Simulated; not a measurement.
CH3FSi: results and run times by method

CH3FSi has 6 atoms, and is taken here as neutral and with spin multiplicity 1. A run at the CCSD(T)/def2-TZVPP level (146 basis functions) needed 14 s, on 2 threads of an Arm Neoverse V2. Every run below took under a minute.

Neighbour distances: Si–C 1.64 Å, Si–H 1.48 Å, F–H 0.94 Å, C–H 1.08 Å. No bond of normal length joins CH2Si and HF, which come within 2.01 Å. Single points, computed with an electronic-structure code. Settings: def2-TZVPP (146 functions). Hardware for each run: 2 threads of an Arm Neoverse V2.

Method     Energy (hartree)  Correlation energy (hartree)  HOMO–LUMO gap (eV)  Wall time  Notes
PBE-D4     −428.87895        –                             –                   0.90 s
r²SCAN-D4  −429.07393        –                             –                   1.9 s
B3LYP-D4   −429.20003        –                             –                   1.1 s
PBE0-D4    −428.89785        –                             4.01                1.1 s
ωB97M-V    −429.09506        –                             –                   4.3 s
CCSD(T)    −428.49399        −0.60709                      –                   14 s       7 frozen orbitals

At the same numerical settings on the same kind of machine, ωB97M-V took about 2.3 times as long as r²SCAN-D4, and CCSD(T) about 7.6 times.

The CCSD(T) run was launched with:
    dft run in.yaml --threads 2 --pin off --events-out ev --progress --plain --max-ram 4352MiB

Times are wall-clock times, each measured once on a shared host, where other jobs can slow it. The program was a development build of December 2026, and later builds may differ in speed. Unless noted, its times include a search for a lower state from other starts. Results belong to these settings; their convergence is not shown here.
